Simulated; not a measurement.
# What PBE and PBE0 cost for Ti3O6

Ti3O6 has 9 atoms, and is taken here with a charge of −1 and with spin multiplicity 2. A run at the PBE0-D4/def2-TZVPD level (384 basis functions) finished in 2.0 min, on 4 threads of an Arm Neoverse V1, building on an earlier run.

Neighbour distances: Ti–Ti 2.88 to 3.03 Å, Ti–O 1.64 to 1.89 Å, O–O 1.47 Å. Single points, computed with an electronic-structure code. Settings: def2-TZVPD (384 functions); unrestricted; no search from other starts; started from an earlier run. Hardware for each run: 4 threads of an Arm Neoverse V1.

| Method | Energy (hartree) | Wall time | Notes |
| --- | --- | --- | --- |
| PBE-D4 | −2999.30856 | 94 s | also forces |
| r²SCAN-D4 | −3000.09282 | 2.4 min |  |
| PBE0-D4 | −2999.26574 | 2.0 min |  |

No ratio to PBE-D4 is drawn for r²SCAN-D4 or PBE0-D4, since the runs differ in settings. ⟨S²⟩ of the unrestricted determinant reaches 1.22, against 0.75 for a pure spin state.

The PBE0-D4 run was launched with `dft run in.yaml --threads 4 --pin off --events-out ev --progress --plain --max-ram 6963MiB`.

Each time is the wall time of a single run on a host shared with other jobs, which makes it rough. The program was a development build of December 2026, and later builds may differ in speed. Results belong to these settings; their convergence is not shown here.
